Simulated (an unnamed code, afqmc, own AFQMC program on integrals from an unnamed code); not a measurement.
# BSiH at 14 levels of theory: results, times and hardware

BSiH has 3 atoms, and is taken here as neutral and with spin multiplicity 1. A run at the AFQMC/HF/cc-pVTZ level (78 basis functions) finished in afqmc, on one NVIDIA H100 GPU and 2 threads of an AMD EPYC 7R13 (Zen 3), building on an earlier run.

Neighbour distances: B–Si 2.04 Å, Si–H 1.52 Å. The geometry need not be a minimum. Single points, computed with the unnamed code.

| Method | Basis | Energy (hartree) | Correlation energy (hartree) | Wall time | Hardware | Notes |
| --- | --- | --- | --- | --- | --- | --- |
| PBE | cc-pVTZ (78 functions) | −314.53670 | – | 8.5 s | 1 thread, Arm Neoverse V2 | unrestricted |
| r²SCAN | cc-pVTZ (78 functions) | −314.68205 | – | 19 s | 1 thread, AMD EPYC 7R13 (Zen 3) | unrestricted |
| HF | cc-pVTZ (78 functions) | −313.99377 | – | 3.3 s | 1 thread, Arm Neoverse V2 | unrestricted |
| B3LYP | cc-pVTZ (78 functions) | −314.74783 | – | 5.5 s | 1 thread, Arm Neoverse V2 | unrestricted |
| BHLYP | cc-pVTZ (78 functions) | −314.70515 | – | 6.0 s | 1 thread, Arm Neoverse V2 | unrestricted |
| r²SCAN0 | cc-pVTZ (78 functions) | −314.67177 | – | 16 s | 1 thread, Arm Neoverse V2 | unrestricted |
| B2PLYP | cc-pVTZ (78 functions) | −314.57231 | – | 8.5 s | 1 thread, Arm Neoverse V2 | 6 frozen orbitals; unrestricted |
| MP2 | aug-cc-pVDZ (59 functions) | −314.11378 | −0.13155 | 6.0 s | 1 thread, Arm Neoverse V1 | 6 frozen orbitals; unrestricted |
| RPA@PBE | cc-pVTZ (78 functions) | −314.33185 | −0.36372 | 13 s | 1 thread, Arm Neoverse V2 | 6 frozen orbitals; unrestricted |
| SC-NEVPT2(8,4) | cc-pVDZ (37 functions) | −314.06741 | – | 0.27 s | 1 thread, Arm Neoverse V1 | no search from other starts |
| CCSD(T) | cc-pVTZ (78 functions) | −314.18943 | −0.23393 | 4.0 s | 1 thread, Arm Neoverse V2 | 6 frozen orbitals; also forces |
| CCSD(T) | def2-QZVPP (157 functions) | −314.20312 | −0.24281 | 12 s | 1 × NVIDIA H100 + 2 threads, AMD EPYC 7R13 (Zen 3) | 6 frozen orbitals |
| full CI | 6-31G (24 functions) | −314.03108 | – | 19 s | 1 thread, Arm Neoverse V2 | 6 frozen orbitals |

No ratio to PBE/cc-pVTZ is drawn for the higher levels, because of different hardware or settings or searches for a lower state. ⟨S²⟩ of the unrestricted determinant reaches 1.23, against 0.00 for a pure spin state.

The geometry is the same as above. Single points, run with afqmc (an in-house AFQMC program). Settings: 8 correlated electrons; integrals made beforehand.

| Method | Basis | Energy (hartree) | Hardware | Notes |
| --- | --- | --- | --- | --- |
| AFQMC/HF | cc-pVDZ (37 functions) | −314.14763 | 1 thread, Arm Neoverse V1 | phaseless, with the HF trial state; statistical error 2.26 millihartree |
| AFQMC/HF | cc-pVTZ (78 functions) | −314.18962 | 1 × NVIDIA H100 + 2 threads, AMD EPYC 7R13 (Zen 3) | phaseless, with the HF trial state; statistical error 0.83 millihartree |

Another geometry was used too. Neighbour distances: Si–H 1.52 Å. No bond of normal length joins SiH and B, which come within 5.61 Å. The geometry need not be a minimum. Single points, computed with the unnamed code. Settings: 6-31G (24 functions); unrestricted.

| Method | Energy (hartree) | Correlation energy (hartree) | Wall time | Hardware | Notes |
| --- | --- | --- | --- | --- | --- |
| PBE | −314.39937 | – | 8.0 s | 1 thread, AMD EPYC 7R13 (Zen 3) |  |
| CCSDT(Q) | −313.99904 | −0.08741 | 6.5 s | 1 × NVIDIA H100 + 1 thread, AMD EPYC 7R13 (Zen 3) | 6 frozen orbitals |

No cost ratio is given, since the runs differ in hardware. ⟨S²⟩ of the unrestricted determinant reaches 1.00, against 0.00 for a pure spin state.

The AFQMC/HF/cc-pVTZ run was launched with `afqmc ham --method phaseless --trial hf --walkers 3400 --populations 20 --least-time 40 --time-step 0.005 --steps-per-block 20 --equilibration-blocks 112 --max-blocks 4000 --target-error 0.0008500000000000001 --factor-cut 1e-05 --seed 7565 --taylor-order 6`.

Each time is the wall time of a single run on a host shared with other jobs, which makes it rough. Other jobs may have used the GPU too. The times of the unnamed code are those of a development build of December 2026. Unless noted, its times include a search for a lower state from other starts. The results hold for the settings shown, and need not be converged.
